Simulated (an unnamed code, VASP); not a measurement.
# The cost of calculations on YPb

The system is a crystal of composition YPb. A run at the r²SCAN level (2 atoms, 6×6×6 k mesh) took 1.8 min in VASP, with 1 MPI rank on an AMD EPYC 7R13 (Zen 3).

Starting cell: 2 atoms, space group Fm-3m, edges of 4.469 Å, angles of 60°, 31.56 Å³ per atom. Relaxation of cell and atoms, computed with the unnamed code. Settings: plane waves to 420 eV with PAW; a 16×16×16 k mesh; no spin polarisation; PBE. Result: relaxed volume 31.44 Å³/atom, no gap.

Another cell: 2 atoms, space group Fm-3m, edges of 4.447 Å, angles of 60°, 31.09 Å³ per atom. Single point, run with VASP 6.6.1. Settings: plane waves to 550 eV with PAW (Pb_d, Y_sv); a 6×6×6 k mesh; no spin polarisation. r²SCAN took 1.8 min with 1 MPI rank on an AMD EPYC 7R13 (Zen 3). Result: no gap, pressure −0.1 GPa.

The time of r²SCAN includes a first step with PBE, which took 25 s. A busy host probably lengthened the run of r²SCAN.

Each step of the r²SCAN run was launched with `mpirun -np 1 vasp_std > vasp.out`.

Times are wall-clock times, each measured once on a host shared with other jobs, which makes it rough. The unnamed code was a development build of December 2026. The results hold for the settings shown, and need not be converged.
